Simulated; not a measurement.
# Timings for CHGaInP: HF and r²SCAN

CHGaInP (SMILES [Ga][C]1=[P][InH]1) has 5 atoms, and is taken here as neutral and with spin multiplicity 1. A run at the r²SCAN-D4/def2-SVP level (95 basis functions) took 3.3 s, on 1 thread of an AMD EPYC 7R43 (Zen 3).

Neighbour distances include: In–P 2.97 Å, In–C 2.54 Å, Ga–C 2.09 Å, C–P 1.62 Å. Single points, run with an electronic-structure code. Each run used 1 thread of an AMD EPYC 7R43 (Zen 3).

| Method | Basis | Energy (hartree) | HOMO–LUMO gap (eV) | Wall time | Notes |
| --- | --- | --- | --- | --- | --- |
| r²SCAN-D4 | def2-SVP (95 functions) | −2494.60909 | 2.69 | 3.3 s | no search from other starts; core potential |
| HF | STO-3G (60 functions) | −7958.40269 | – | 11 s |  |

No ratio is drawn from the two times, since the runs differ in settings.

The r²SCAN-D4/def2-SVP run was launched with `dft run input.yaml --threads 1 --pin off --max-ram 2610MiB --events-out events.jsonl --progress --plain --runs-dir runs`.

Times are wall-clock times, each measured once on a host shared with other jobs, which makes it rough. The times of the program are those of a development build of December 2026. Unless noted, its times include a search for a lower state from other starts. The results hold for the settings shown, and need not be converged.
